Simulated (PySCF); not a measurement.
# The cost of calculations on C8H12

C8H12 (SMILES C=CC(=C=CC)CC) has 20 atoms, and is taken here as neutral and with spin multiplicity 1. A TDDFT calculation at the PBE0/def2-SVPD level (256 basis functions) needed 69 s in PySCF, on 1 thread of an Arm Neoverse N1. Every run below took under five minutes.

Neighbour distances: C–C 1.30 to 1.53 Å, C–H 1.08 to 1.09 Å. TDDFT calculations with polarisability, computed with PySCF 2.14.0 (with in-house routines). Settings: density fitting.

| Method | Basis | Lowest singlet excitation (eV) | HOMO–LUMO gap (eV) | Wall time | Hardware | Notes |
| --- | --- | --- | --- | --- | --- | --- |
| OPBE | 3-21G (96 functions) | 5.02 | 4.23 | 15 s | 1 thread, Arm Neoverse V1 | 3 singlets and 2 triplets; Tamm–Dancoff |
| PBE0 | def2-SVPD (256 functions) | 5.18 | 5.88 | 69 s | 1 thread, Arm Neoverse N1 | 3 singlets and 5 triplets; Tamm–Dancoff |

No cost ratio is given, since the runs differ in hardware and settings.

Each time is the wall time of a single run on a shared host, where other jobs can slow it. The results hold for the settings shown, and need not be converged.
